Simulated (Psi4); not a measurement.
# The cost of calculations on C2ClFO

C2ClFO (SMILES O=C=C(F)Cl) has 5 atoms, and is taken here as neutral and with spin multiplicity 3, which need not be its ground state. A run at the MP2/aug-cc-pVDZ level (119 basis functions) took 17 s in Psi4, on 1 thread of an AMD EPYC 9R45 (Zen 5).

Neighbour distances: C–Cl 1.74 Å, C–F 1.35 Å, C–O 1.16 Å, C–C 1.30 Å. Single points, computed with Psi4 1.11. Settings: aug-cc-pVDZ (119 functions); unrestricted.

| Method | Energy (hartree) | Correlation energy (hartree) | Dipole (D) | Wall time | Hardware | Notes |
| --- | --- | --- | --- | --- | --- | --- |
| HF | −709.43234 | – | 1.23 | 8.1 s | 1 thread, AMD EPYC 9R45 (Zen 5) |  |
| B3LYP | −711.38641 | – | 1.16 | 3.4 min | 1 thread, Intel Xeon at 2.5 GHz (Skylake/Cascade Lake) | also forces |
| PBE0 | −710.96367 | – | 1.14 | 3.3 min | 1 thread, Intel Xeon at 2.5 GHz (Skylake/Cascade Lake) | also forces |
| MP2 | −710.19658 | −0.76424 | – | 17 s | 1 thread, AMD EPYC 9R45 (Zen 5) | 9 frozen orbitals |

No ratio to HF is drawn for B3LYP, PBE0 or MP2, since the runs differ in hardware or settings.

The MP2 run was launched with `psi4 calc.inp calc.out -n 1`.

Times are wall-clock times, each measured once on a shared host, where other jobs can slow it. The results hold for the settings shown, and need not be converged.
